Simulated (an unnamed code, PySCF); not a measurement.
# The cost of calculations on C2H7O

C2H7O (SMILES C[OH+]C) has 10 atoms, and is taken here with a charge of +1 and with spin multiplicity 1. A run at the CCSD(T)/def2-TZVPP level (191 basis functions) needed 51 s in the unnamed code, on 2 threads of an Arm Neoverse V2.

Neighbour distances: C–O 1.48 Å, O–H 0.97 Å, C–H 1.09 Å. Single points, run with the unnamed code. Settings: def2-TZVPP (191 functions). Each one ran with 2 threads of an Arm Neoverse V2.

| Method | Energy (hartree) | Correlation energy (hartree) | HOMO–LUMO gap (eV) | Wall time | Notes |
| --- | --- | --- | --- | --- | --- |
| PBE-D4 | −155.20293 | – | – | 1.6 s |  |
| r²SCAN-D4 | −155.30873 | – | – | 3.3 s |  |
| B3LYP-D4 | −155.41443 | – | – | 2.1 s |  |
| PBE0-D4 | −155.22043 | – | 10.52 | 2.1 s |  |
| ωB97M-V | −155.31903 | – | – | 7.0 s |  |
| CCSD(T) | −155.09670 | −0.64188 | – | 51 s | 3 frozen orbitals |

On like hardware and at like settings, r²SCAN-D4 took about 2.1 times as long as PBE-D4, ωB97M-V about 4.4 times and CCSD(T) about 32 times.

Another geometry was used too. Neighbour distances: C–O 1.47 Å, O–H 0.97 Å, C–H 1.10 Å. Single points, computed with PySCF 2.14.0 (with in-house routines). Settings: def2-TZVP (135 functions); density fitting. Each one ran with 1 thread of an Arm Neoverse N1.

| Method | Energy (hartree) | HOMO–LUMO gap (eV) |
| --- | --- | --- |
| PBE-D3(BJ) | −155.20086 | 7.63 |
| r²SCAN-D3(BJ) | −155.30460 | 8.60 |
| HF | −154.45009 | 17.80 |
| PBE0-D3(BJ) | −155.21786 | 10.38 |

The CCSD(T)/def2-TZVPP run was launched with `dft run in.yaml --threads 2 --pin off --events-out ev --progress --plain --max-ram 4352MiB`.

Times are wall-clock times, each measured once on a shared host, where other jobs can slow it. The times of the unnamed code are those of a development build of December 2026. Unless noted, its times include a search for a lower state from other starts. Results belong to these settings; their convergence is not shown here.
